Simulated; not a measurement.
# The cost of calculations on Na3Pb

Na3Pb has 4 atoms, and is taken here as neutral and with spin multiplicity 4, which need not be its ground state. A run at the CCSD(T)/def2-SVP level (71 basis functions) took 3.4 s, on 4 threads of an AMD EPYC 9R45 (Zen 5), building on an earlier run.

Neighbour distances: Na–Pb 3.32 to 3.33 Å, Na–Na 3.30 Å. Single points, computed with an electronic-structure code. Settings: unrestricted; no search from other starts; core potential; started from an earlier run. Each one ran with 4 threads of an AMD EPYC 9R45 (Zen 5).

| Method | Basis | Energy (hartree) | Correlation energy (hartree) | Wall time | Notes |
| --- | --- | --- | --- | --- | --- |
| BLYP-D4 | def2-TZVP (146 functions) | −679.74641 | – | 1.1 s |  |
| PBE-D4 | def2-TZVP (146 functions) | −679.45856 | – | 0.90 s |  |
| r²SCAN-D4 | def2-TZVP (146 functions) | −679.76893 | – | 2.2 s |  |
| PBE0-D4 | def2-TZVP (146 functions) | −679.46923 | – | 1.2 s |  |
| r²SCANh-D4 | def2-TZVP (146 functions) | −679.73786 | – | 2.5 s |  |
| ωB97X-V | def2-TZVP (146 functions) | −679.61004 | – | 4.9 s |  |
| PBE-QIDH | def2-TZVP (146 functions) | −679.12711 | – | 2.6 s | 7 frozen orbitals |
| MP2 | def2-TZVP (146 functions) | −678.32286 | −0.88822 | 1.6 s | 7 frozen orbitals |
| RPA@PBE | def2-TZVP (146 functions) | −678.67288 | −1.27456 | 1.7 s | 7 frozen orbitals |
| CCSD(T) | def2-SVP (71 functions) | −677.37988 | −0.12509 | 3.4 s | 7 frozen orbitals |

No ratio to PBE-D4/def2-TZVP is drawn for the higher levels, because of different settings or a start from an earlier run. ⟨S²⟩ of the unrestricted determinant reaches 4.12, against 3.75 for a pure spin state. The T1 diagnostic reaches 0.050, so coupled cluster is less dependable here than usual.

The CCSD(T)/def2-SVP run was launched with `dft run in.yaml --threads 4 --pin off --events-out ev --progress --plain --max-ram 3916MiB`.

Each time is the wall time of a single run on a host shared with other jobs, which makes it rough. The times of the program are those of a development build of December 2026. Results belong to these settings; their convergence is not shown here.
